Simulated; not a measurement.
# What PBE and CCSD(T) cost for B2SiH5OF

B2SiH5OF (SMILES B[SiH2]OBF) has 10 atoms, and is taken here as neutral and with spin multiplicity 1. A run at the CCSD(T)/def2-TZVPP level (236 basis functions) took 2.8 min, on 4 threads of an Arm Neoverse N1.

Neighbour distances include: Si–O 1.66 Å, B–Si 2.00 Å, B–F 1.33 Å, B–O 1.34 Å. Single points, computed with an electronic-structure code. Hardware for each run: 4 threads of an Arm Neoverse N1.

| Method | Basis | Energy (hartree) | Correlation energy (hartree) | HOMO–LUMO gap (eV) | Dipole (D) | Wall time | Notes |
| --- | --- | --- | --- | --- | --- | --- | --- |
| PBE-D4 | def2-TZVPP (236 functions) | −517.05469 | – | 3.48 | 1.92 | 3.5 s | also forces |
| r²SCAN-D4 | def2-TZVPP (236 functions) | −517.33268 | – | 4.11 | 1.94 | 6.5 s | also forces |
| B3LYP-D4 | def2-TZVPP (236 functions) | −517.52320 | – | 5.37 | 2.03 | 6.5 s | also forces |
| PBE0-D4 | def2-TZVPP (236 functions) | −517.10176 | – | 5.77 | – | 3.7 s |  |
| ωB97X-V | def2-TZVPP (236 functions) | −517.35945 | – | 10.39 | – | 10 s |  |
| B2PLYP | def2-TZVPP (236 functions) | −517.20206 | – | – | – | 7.5 s | 9 frozen orbitals |
| MP2 | def2-QZVPP (448 functions) | −516.62724 | −0.85949 | – | – | 28 s | 9 frozen orbitals |
| CCSD(T) | def2-TZVPP (236 functions) | −516.61188 | −0.86419 | – | – | 2.8 min | 9 frozen orbitals |

On like hardware and at like settings, r²SCAN-D4/def2-TZVPP took about 1.9 times as long as PBE-D4/def2-TZVPP, and B3LYP-D4/def2-TZVPP about 1.9 times. No ratio to PBE-D4/def2-TZVPP is drawn for the other higher levels, since the runs differ in settings.

Neighbour distances at the start include: Si–O 1.70 Å, B–Si 2.01 Å, B–F 1.34 Å, B–O 1.35 Å. Geometry optimisations, run with an electronic-structure code.

| Method | Basis | Energy (hartree) | Dipole (D) | Wall time | Hardware |
| --- | --- | --- | --- | --- | --- |
| r²SCAN-D4 | def2-SVP (99 functions) | −516.95209 | 2.14 | 89 s | 1 thread, Arm Neoverse V1 |
| PBE0-D4 | def2-TZVP (191 functions) | −517.10086 | 2.03 | 39 s | 4 threads, Arm Neoverse N1 |

No ratio is drawn from the two times, since the runs differ in hardware and settings.

The CCSD(T)/def2-TZVPP run was launched with `dft run in.yaml --threads 4 --pin off --events-out ev --progress --plain --max-ram 10444MiB`.

Each time is the wall time of a single run on a host shared with other jobs, which makes it rough. The times of the program are those of a development build of December 2026. Unless noted, its times include a search for a lower state from other starts. Results belong to these settings; their convergence is not shown here.
